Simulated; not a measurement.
# TiNH3Cl4 at 2 levels of theory: results, times and hardware

TiNH3Cl4 has 9 atoms, and is taken here as neutral and with spin multiplicity 1. A geometry optimisation at the BHLYP-D4/def2-SVP level (132 basis functions) finished in 67 s, on 4 threads of an Intel Xeon Platinum 8259CL (Cascade Lake). Every run below took under five minutes.

Neighbour distances at the start: Ti–Cl 2.14 to 2.31 Å, N–H 1.01 to 1.03 Å. No bond of normal length joins TiCl4 and NH3, which come within 2.57 Å. Geometry optimisation, run with an electronic-structure code. Settings: def2-SVP (132 functions). BHLYP-D4 took 67 s on 4 threads of an Intel Xeon Platinum 8259CL (Cascade Lake). Result: energy −2746.28772 hartree, dipole 1.64 D.

Neighbour distances at the start: Ti–Cl 2.17 to 2.33 Å, N–H 1.03 to 1.04 Å. No bond of normal length joins TiCl4 and NH3, which come within 2.57 Å. Geometry optimisation, run with an electronic-structure code. Settings: def2-SVP (132 functions). PBE-D4 took 28 s on 4 threads of an Arm Neoverse V2. Result: energy −2745.37711 hartree, dipole 5.02 D.

The BHLYP-D4 run was launched with `dft run input.yaml --threads 4 --pin off --max-ram 5120MiB --backend cpu --events-out ev --progress --plain --runs-dir out`.

Each time is the wall time of a single run on a host shared with other jobs, which makes it rough. The times of the program are those of a development build of December 2026. Unless noted, its times include a search for a lower state from other starts. Results belong to these settings; their convergence is not shown here.
